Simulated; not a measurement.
# The cost of calculations on C3H4N2O2

C3H4N2O2 (SMILES COc1nnco1) has 11 atoms, and is taken here as neutral and with spin multiplicity 1. A run at the CCSD(T)/def2-SVP level (118 basis functions) finished in 22 s, on 2 threads of an Intel Xeon at 2.7 GHz. Every run below took under a minute.

Neighbour distances: C–O 1.32 to 1.44 Å, N–N 1.40 Å, C–N 1.30 to 1.31 Å, C–H 1.10 to 1.11 Å. Single points, computed with an electronic-structure code. Each run used 2 threads of an Intel Xeon at 2.7 GHz.

| Method | Basis | Energy (hartree) | Correlation energy (hartree) | Wall time | Notes |
| --- | --- | --- | --- | --- | --- |
| MP2 | def2-TZVPP (273 functions) | −375.98678 | −1.33761 | 10 s | 7 frozen orbitals |
| CCSD(T) | def2-SVP (118 functions) | −375.35483 | −1.15010 | 22 s | 7 frozen orbitals |

No cost ratio is given, since the runs differ in settings.

Another geometry was used too. Neighbour distances: C–O 1.31 to 1.42 Å, N–N 1.35 Å, C–N 1.28 to 1.29 Å, C–H 1.07 to 1.09 Å. Single point, run with an electronic-structure code. Settings: def2-SVP (118 functions); no search from other starts. r²SCAN-D4 took 1.6 s on 2 threads of an Intel Xeon at 2.7 GHz. Result: energy −376.14571 hartree.

The CCSD(T)/def2-SVP run was launched with `dft run input.yaml --threads 2 --pin off --max-ram 4350MiB --events-out events.jsonl --progress --plain --runs-dir runs`.

Times are wall-clock times, each measured once on a shared host, where other jobs can slow it. The program was a development build of December 2026, and later builds may differ in speed. Unless noted, its times include a search for a lower state from other starts. The results hold for the settings shown, and need not be converged.
